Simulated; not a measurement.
# Timings for BH2OF: PBE, full CI and more

BH2OF has 5 atoms, and is taken here with a charge of +1 and with spin multiplicity 2. A run at the full CI/STO-3G level (17 basis functions) finished in 46 s, on 1 thread of an Arm Neoverse V1.

Neighbour distances: B–F 1.33 Å, B–O 1.34 Å, O–H 0.96 Å, B–H 1.19 Å. Single points, run with an electronic-structure code. Settings: STO-3G (17 functions); unrestricted. Each one ran with 1 thread of an Arm Neoverse V1.

| Method | Energy (hartree) | Correlation energy (hartree) | Wall time | Notes |
| --- | --- | --- | --- | --- |
| BLYP | −197.97207 | – | 7.5 s |  |
| PBE | −197.82213 | – | 7.8 s |  |
| r²SCAN | −197.96646 | – | 15 s |  |
| HF | −197.17195 | – | 0.22 s |  |
| B3LYP | −198.01951 | – | 4.5 s |  |
| PBE0 | −197.84226 | – | 4.5 s |  |
| ωB97M-V | −198.02315 | – | 55 s |  |
| B2PLYP | −197.78064 | – | 6.3 s | 3 frozen orbitals |
| MP2 | −197.26682 | −0.09488 | 0.32 s | 3 frozen orbitals |
| RPA@PBE | −197.39976 | −0.30116 | 12 s | 3 frozen orbitals |
| CCSD(T) | −197.30432 | −0.13237 | 0.62 s | 3 frozen orbitals |
| CCSDT | −197.30502 | −0.13307 | 2.9 s | 3 frozen orbitals |
| CCSDT(Q) | −197.30507 | −0.13312 | 5.7 s | 3 frozen orbitals |
| CCSDTQ | −197.30477 | −0.13282 | 95 s | 3 frozen orbitals |
| full CI | −197.30467 | – | 46 s | 3 frozen orbitals |

No ratio to PBE is drawn for the higher levels, because of different settings or searches for a lower state. CCSDTQ lies 0.45 millihartree below CCSD(T). The T1 diagnostic reaches 0.051, so coupled cluster is less dependable here than usual.

The full CI run was launched with `dft run molecule.yaml --threads 1 --pin off --max-ram 2610MiB --events-out events.jsonl --progress --plain --runs-dir runs`.

Each time is the wall time of a single run on a shared host, where other jobs can slow it. The times of the program are those of a development build of December 2026. Unless noted, its times include a search for a lower state from other starts. The results hold for the settings shown, and need not be converged.
